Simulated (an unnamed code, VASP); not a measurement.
# Ga4P3N: PBEsol and HSE06

The system is a periodic cell of composition Ga4P3N. A run at the HSE06 level (64 atoms, 1×1×1 shifted k mesh) finished in 30 s in the unnamed code, on one NVIDIA GB300 GPU and 8 threads of an Arm Neoverse V2.

Cell: 64 atoms, space group P1, edges of 10.400 Å, angles of 90°, 17.57 Å³ per atom. Single point with forces, populations and analysis of states, run with the unnamed code. Settings: plane waves to 420 eV with PAW; a 1×1×1 shifted k mesh; no spin polarisation; symmetry off. HSE06 took 30 s on one NVIDIA GB300 GPU and 8 threads of an Arm Neoverse V2. Result: gap 2.20 eV, largest force 0.058 eV/Å.

The cell is the same as above. Single point with forces and stress, computed with VASP 6.6.1. Settings: plane waves to 700 eV with PAW (Ga_d, N, P); a 1×1×1 shifted k mesh; no spin polarisation; symmetry off. Result: gap 1.29 eV, pressure −0.1 GPa, largest force 0.023 eV/Å.

The HSE06 run was launched with `dft run in.yaml --threads 8 --pin off --max-ram 118750MiB --runs-dir r --events-out ev --progress --plain --backend cuda --devices 0,`.

Each time is the wall time of a single run on a host shared with other jobs, which makes it rough. Other jobs may have used the GPU too. The unnamed code was a development build of December 2026, and later builds may differ in speed. Gaps are read on the k mesh, which can miss the band edges. The results hold for the settings shown, and need not be converged.
